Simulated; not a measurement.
# C2H9O2SbSi: results and run times by method

C2H9O2SbSi (SMILES C[O][Sb]([SiH3])[O]C) has 15 atoms, and is taken here as neutral and with spin multiplicity 1. A run at the CCSD(T)/def2-TZVPP level (342 basis functions) finished in 16 s, on one NVIDIA H100 GPU and 2 threads of an AMD EPYC 7R13 (Zen 3). Every run below took under a minute.

Neighbour distances include: Si–Sb 2.59 Å, Sb–O 1.97 Å, C–O 1.41 Å, Si–H 1.48 to 1.49 Å. Single points, computed with an electronic-structure code. Settings: core potential. Each one ran with one NVIDIA H100 GPU and 2 threads of an AMD EPYC 7R13 (Zen 3).

| Method | Basis | Energy (hartree) | Correlation energy (hartree) | HOMO–LUMO gap (eV) | Dipole (D) | Wall time | Notes |
| --- | --- | --- | --- | --- | --- | --- | --- |
| LDA | def2-TZVPP (342 functions) | −758.54703 | – | 3.85 | – | 7.0 s |  |
| revPBE-D4 | def2-TZVPP (342 functions) | −761.87496 | – | 3.97 | – | 6.5 s |  |
| B97M-V | def2-TZVPP (342 functions) | −761.80838 | – | 4.32 | – | 9.0 s |  |
| r²SCAN-D4 | def2-TZVPP (342 functions) | −761.87260 | – | 4.34 | 1.83 | 8.0 s | also forces |
| BHLYP-D4 | def2-TZVPP (342 functions) | −761.74706 | – | 7.53 | – | 9.5 s |  |
| HSE06-D4 | def2-TZVPP (342 functions) | −761.53677 | – | 5.01 | – | 11 s |  |
| PBE0-D4 | def2-TZVPP (342 functions) | −761.55777 | – | 5.77 | – | 11 s |  |
| PBE-QIDH | def2-TZVPP (342 functions) | −761.22942 | – | – | – | 7.0 s | 13 frozen orbitals |
| MP2 | def2-QZVPP (650 functions) | −760.63551 | −1.61696 | – | – | 13 s | 13 frozen orbitals |
| RPA@PBE | def2-TZVPP (342 functions) | −760.97340 | −2.07026 | – | – | 9.5 s | 13 frozen orbitals |
| CCSD(T) | def2-TZVPP (342 functions) | −760.38857 | −1.39416 | – | – | 16 s | 13 frozen orbitals |

No ratio to LDA/def2-TZVPP is drawn for the higher levels, because of different settings or a GPU on a shared host.

The CCSD(T)/def2-TZVPP run was launched with `dft run in.yaml --threads 2 --pin off --events-out ev --progress --plain --max-ram 32768MiB --backend cuda --devices 0, --max-vram 18GiB`.

Each time is the wall time of a single run on a shared host, where other jobs can slow it. Other jobs may have used the GPU too. The times of the program are those of a development build of December 2026. Unless noted, its times include a search for a lower state from other starts. The results hold for the settings shown, and need not be converged.
